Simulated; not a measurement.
# What r²SCAN and PBE0 cost for C2H4BI

C2H4BI (SMILES C=CBI) has 8 atoms, and is taken here as neutral and with spin multiplicity 3, which need not be its ground state. A run at the PBE0/def2-TZVPD level (206 basis functions) needed 39 s, on 1 thread of an Arm Neoverse V1.

Neighbour distances include: B–I 2.14 Å, C–C 1.35 Å, B–C 1.53 Å, C–H 1.10 Å. Single point, run with an electronic-structure code. Settings: def2-TZVPD (206 functions); unrestricted; core potential. PBE0 took 39 s on 1 thread of an Arm Neoverse V1. Result: energy −400.96454 hartree.

Another geometry was used too. Neighbour distances include: B–I 2.10 Å, C–C 1.34 Å, B–C 1.54 Å, C–H 1.08 to 1.09 Å. Single point, computed with an electronic-structure code. Settings: def2-SVP (88 functions); unrestricted; no search from other starts; core potential. r²SCAN-D4 took 6.0 s on 1 thread of an Arm Neoverse V1. Result: energy −401.01428 hartree.

The PBE0/def2-TZVPD run was launched with `dft run input.yaml --threads 1 --pin off --max-ram 2610MiB --events-out events.jsonl --progress --plain --runs-dir runs`.

Each time is the wall time of a single run on a host shared with other jobs, which makes it rough. The program was a development build of December 2026, and later builds may differ in speed. Unless noted, its times include a search for a lower state from other starts. The results hold for the settings shown, and need not be converged.
